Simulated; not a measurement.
# Timings for CH6BNS: PBE, CCSD(T) and more

CH6BNS has 10 atoms, and is taken here with a charge of +1 and with spin multiplicity 2. A run at the CCSD(T)/def2-SVP level (90 basis functions) finished in 92 s, on 1 thread of an Arm Neoverse V2. Every run below took under five minutes.

Neighbour distances include: B–S 1.83 Å, B–N 1.40 Å, B–C 1.57 Å, S–H 1.34 Å. Single points, computed with an electronic-structure code. Settings: def2-SVP (90 functions); unrestricted. Each one ran with 1 thread of an Arm Neoverse V2.

| Method | Energy (hartree) | Correlation energy (hartree) | Wall time | Notes |
| --- | --- | --- | --- | --- |
| PBE | −518.71023 | – | 12 s |  |
| SVWN5 | −516.55203 | – | 6.6 s |  |
| r²SCAN | −518.94765 | – | 28 s |  |
| HF | −517.59154 | – | 5.4 s |  |
| B3LYP | −519.07104 | – | 14 s |  |
| PBE0 | −518.75963 | – | 14 s |  |
| ωB97M-V | −518.95227 | – | 2.1 min |  |
| B2PLYP | −518.76762 | – | 19 s | 8 frozen orbitals |
| MP2 | −518.10081 | −0.50927 | 5.1 s | 8 frozen orbitals |
| RPA@PBE | −518.43702 | −0.88922 | 21 s | 8 frozen orbitals |
| CCSD(T) | −518.17236 | −0.58083 | 92 s | 8 frozen orbitals |

No ratio to PBE is drawn for the higher levels, because of different settings or searches for a lower state. MP2 gives 88 % of the correlation energy of CCSD(T).

The CCSD(T) run was launched with `dft run job.yaml --threads 1 --pin off --max-ram 2610MiB --events-out events.jsonl --progress --plain --runs-dir runs`.

Times are wall-clock times, each measured once on a host shared with other jobs, which makes it rough. The times of the program are those of a development build of December 2026. Unless noted, its times include a search for a lower state from other starts. The results hold for the settings shown, and need not be converged.
